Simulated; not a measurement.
# What HF and r²SCAN cost for CH5BeNaSn

CH5BeNaSn has 9 atoms, and is taken here as neutral and with spin multiplicity 1. A run at the r²SCAN-D4/def2-SVP level (89 basis functions) took 0.92 s, on 2 threads of an Intel Xeon 6975P-C (Granite Rapids). Every run below took under ten seconds.

Neighbour distances include: Sn–C 2.51 Å, Be–Sn 2.50 Å, Na–C 2.37 Å, Na–Be 2.81 Å. Single points, computed with an electronic-structure code. Each run used 2 threads of an Intel Xeon 6975P-C (Granite Rapids).

| Method | Basis | Energy (hartree) | Wall time | Notes |
| --- | --- | --- | --- | --- |
| r²SCAN-D4 | def2-SVP (89 functions) | −432.31138 | 0.92 s | no search from other starts; core potential |
| HF | STO-3G (51 functions) | −6177.84643 | 0.28 s |  |

No ratio is drawn from the two times, since the runs differ in settings.

The r²SCAN-D4/def2-SVP run was launched with `dft run input.yaml --threads 2 --pin off --max-ram 4350MiB --events-out events.jsonl --progress --plain --runs-dir runs`.

Times are wall-clock times, each measured once on a host shared with other jobs, which makes it rough. The times of the program are those of a development build of December 2026. Unless noted, its times include a search for a lower state from other starts. The results hold for the settings shown, and need not be converged.
